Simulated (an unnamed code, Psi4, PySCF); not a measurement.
# Cl2 at 23 levels of theory: results, times and hardware

Cl2 has 2 atoms, and is taken here as neutral and with spin multiplicity 1. A run at the CCSD(T)/cc-pV(Q+d)Z level (128 basis functions) finished in 4.8 s in the unnamed code, on 1 thread of an AMD EPYC 7R13 (Zen 3).

Neighbour distances: Cl–Cl 2.02 Å. Single points, computed with the unnamed code.

| Method | Basis | Energy (hartree) | Correlation energy (hartree) | HOMO–LUMO gap (eV) | Wall time | Hardware | Notes |
| --- | --- | --- | --- | --- | --- | --- | --- |
| PBE | cc-pV(D+d)Z (46 functions) | −919.99713 | – | 2.84 | 0.49 s | 1 thread, AMD EPYC 7R13 (Zen 3) |  |
| B97M-V | cc-pV(D+d)Z (46 functions) | −920.13219 | – | – | 1.4 s | 1 thread, AMD EPYC 7R13 (Zen 3) |  |
| r²SCAN | cc-pV(D+d)Z (46 functions) | −920.30750 | – | – | 1.0 s | 1 thread, AMD EPYC 7R13 (Zen 3) |  |
| HF | cc-pV(D+d)Z (46 functions) | −918.96447 | – | – | 0.43 s | 1 thread, AMD EPYC 7R13 (Zen 3) | unrestricted |
| B3LYP | cc-pV(D+d)Z (46 functions) | −920.40011 | – | – | 0.64 s | 1 thread, AMD EPYC 7R13 (Zen 3) |  |
| PBE0 | cc-pV(D+d)Z (46 functions) | −920.06828 | – | 5.38 | 0.71 s | 1 thread, AMD EPYC 7R13 (Zen 3) |  |
| ωB97M-V | cc-pV(D+d)Z (46 functions) | −920.32555 | – | 10.01 | 2.2 s | 1 thread, AMD EPYC 7R13 (Zen 3) |  |
| PBE-QIDH | cc-pV(D+d)Z (46 functions) | −919.86140 | – | – | 1.1 s | 1 thread, AMD EPYC 7R13 (Zen 3) | 10 frozen orbitals |
| RPA@PBE | cc-pV(D+d)Z (46 functions) | −919.40104 | −0.45059 | – | 0.70 s | 1 thread, AMD EPYC 7R13 (Zen 3) | 10 frozen orbitals |
| CCSD(T) | cc-pV(D+d)Z (46 functions) | −919.27731 | −0.31284 | – | 0.55 s | 1 thread, AMD EPYC 7R13 (Zen 3) | 10 frozen orbitals |
| CCSD(T) | cc-pV(Q+d)Z (128 functions) | −919.47929 | −0.47110 | – | 4.8 s | 1 thread, AMD EPYC 7R13 (Zen 3) | 10 frozen orbitals |
| BCCD(T) | cc-pV(D+d)Z (46 functions) | −919.27731 | −0.31284 | – | 0.67 s | 1 thread, AMD EPYC 7R13 (Zen 3) | 10 frozen orbitals |
| CCSDT(Q) | cc-pV(D+d)Z (46 functions) | −919.27863 | −0.31415 | – | 6.0 s | 1 thread, AMD EPYC 7R13 (Zen 3) | 10 frozen orbitals |
| CCSDTQ | cc-pV(D+d)Z (46 functions) | −919.27862 | −0.31415 | – | 22 s | 1 × NVIDIA H100 + 2 threads, AMD EPYC 7R13 (Zen 3) | 10 frozen orbitals |
| full CI | STO-3G (18 functions) | −909.14293 | – | – | 0.12 s | 1 thread, AMD EPYC 7R13 (Zen 3) | 10 frozen orbitals |

At the same numerical settings on the same kind of machine, ωB97M-V/cc-pV(D+d)Z took about 1.6 times as long as B97M-V/cc-pV(D+d)Z, and CCSDT(Q)/cc-pV(D+d)Z about 4.4 times. No ratio to B97M-V/cc-pV(D+d)Z is drawn for the other higher levels, because of different hardware or settings, a very short run or possibly different loads on the hosts. CCSDTQ/cc-pV(D+d)Z lies 1.31 millihartree below CCSD(T)/cc-pV(D+d)Z.

Another geometry was used too. Neighbour distances: Cl–Cl 1.98 Å. Single points, computed with PySCF 2.14.0.

| Method | Basis | Energy (hartree) | Correlation energy (hartree) | HOMO–LUMO gap (eV) | Hardware | Notes |
| --- | --- | --- | --- | --- | --- | --- |
| PBE | aug-cc-pVTZ (100 functions) | −920.03417 | – | 3.12 | 1 thread, Arm Neoverse V1 |  |
| r²SCAN | aug-cc-pVTZ (100 functions) | −920.34095 | – | 3.56 | 1 thread, Arm Neoverse V1 |  |
| B3LYP | aug-cc-pVTZ (100 functions) | −920.43613 | – | 5.09 | 1 thread, Arm Neoverse V1 |  |
| B2PLYP | aug-cc-pVTZ (100 functions) | −920.14968 | – | – | 1 thread, Arm Neoverse V1 | 10 frozen orbitals |
| MP2 | 6-31G** (36 functions) | −919.16383 | −0.25458 | – | 1 thread, Arm Neoverse V2 | 10 frozen orbitals; also forces |
| G₀W₀@r2SCAN | cc-pVQZ (118 functions) | – | – | 10.61 | 1 thread, Arm Neoverse V1 |  |
| CCSD(T) | aug-cc-pVTZ (100 functions) | −919.43724 | −0.43718 | – | 1 thread, Arm Neoverse V1 | 10 frozen orbitals |

The GW gap is that between quasiparticle levels.

Neighbour distances at the start: Cl–Cl 2.04 Å. Geometry optimisations, computed with the unnamed code. Settings: def2-TZVPD (92 functions).

| Method | Energy (hartree) | Correlation energy (hartree) | Wall time | Hardware |
| --- | --- | --- | --- | --- |
| PBE-D4 | −920.02438 | – | 9.7 s | 1 thread, Intel Xeon at 2.5 GHz (Skylake/Cascade Lake) |
| r²SCAN-D4 | −920.32983 | – | 8.9 s | 1 thread, Arm Neoverse V2 |
| PBE0-D4 | −920.09196 | – | 6.0 s | 1 thread, Arm Neoverse V1 |
| MP2 | −919.35979 | −0.37544 | 14 s | 1 thread, Intel Xeon Platinum 8259CL (Cascade Lake) |
| CCSD(T) | −919.41280 | −0.42886 | 44 s | 1 thread, Arm Neoverse V1 |

No ratio to PBE-D4 is drawn for the higher levels, since the runs differ in hardware.

Neighbour distances: Cl–Cl 1.98 Å. Single points, run with Psi4 1.11. Settings: aug-cc-pVTZ (100 functions). Each run used 1 thread of an Intel Xeon at 2.5 GHz (Skylake/Cascade Lake).

| Method | Energy (hartree) | Correlation energy (hartree) | HOMO–LUMO gap (eV) | Notes |
| --- | --- | --- | --- | --- |
| PBE | −920.03417 | – | 3.12 |  |
| M06-L | −920.38920 | – | 3.59 |  |
| ωB97M-V | −920.36276 | – | 10.09 |  |
| DSD-PBEP86 | −919.78168 | – | – | 10 frozen orbitals; density fitting for correlation |
| MP2 | −919.38697 | −0.38691 | – | 10 frozen orbitals |
| MP3 | −919.42008 | −0.42002 | – | 10 frozen orbitals |
| CCSD(T) | −919.43724 | −0.43718 | – | 10 frozen orbitals |

MP2 gives 89 % of the correlation energy of CCSD(T).

The CCSD(T)/cc-pV(Q+d)Z run was launched with `dft run in.yaml --threads 1 --pin off --events-out ev --progress --plain --max-ram 4096MiB --backend cpu`.

Times are wall-clock times, each measured once on a shared host, where other jobs can slow it. Other jobs may have used the GPU too. The times of the unnamed code are those of a development build of December 2026. Unless noted, its times include a search for a lower state from other starts. Results belong to these settings; their convergence is not shown here.
